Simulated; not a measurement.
What PBE and r²SCAN cost for SrCu2As2

The system is a crystal of composition SrCu2As2. A run at the r²SCAN level (5 atoms, 9×9×9 k mesh) took 25 s, on 2 threads of an Intel Xeon Platinum 8488C (Sapphire Rapids). Every run below took under a minute.

Cell: 5 atoms, space group I4/mmm, edges of 6.167 Å, angles of 140.3°, 140.3° and 57.4°, 18.96 Å³ per atom. Single points with forces, stress and bands on a path, run with an electronic-structure code. Settings: a 9×9×9 k mesh; no spin polarisation.

Method  Basis        Gap (eV)  Pressure (GPa)  Largest force (eV/Å)  Wall time  Hardware
LDA     PAW, 420 eV  none      −5.0            0.182                 5.5 s      2 threads, AMD EPYC 9R45 (Zen 5)
PBE     PAW, 420 eV  none      2.0             0.158                 6.3 s      2 threads, AMD EPYC 9R45 (Zen 5)
r²SCAN  PAW, 500 eV  none      0.1             0.004                 25 s       2 threads, Intel Xeon Platinum 8488C (Sapphire Rapids)

No ratio to PBE is drawn for r²SCAN, since the runs differ in hardware and settings.

The r²SCAN run was launched with:
    dft run input.yaml --threads 2 --pin off --max-ram 5632MiB --backend cpu --events-out ev --progress --plain --runs-dir out

Each time is the wall time of a single run on a host shared with other jobs, which makes it rough. The times of the program are those of a development build of December 2026. The results hold for the settings shown, and need not be converged.
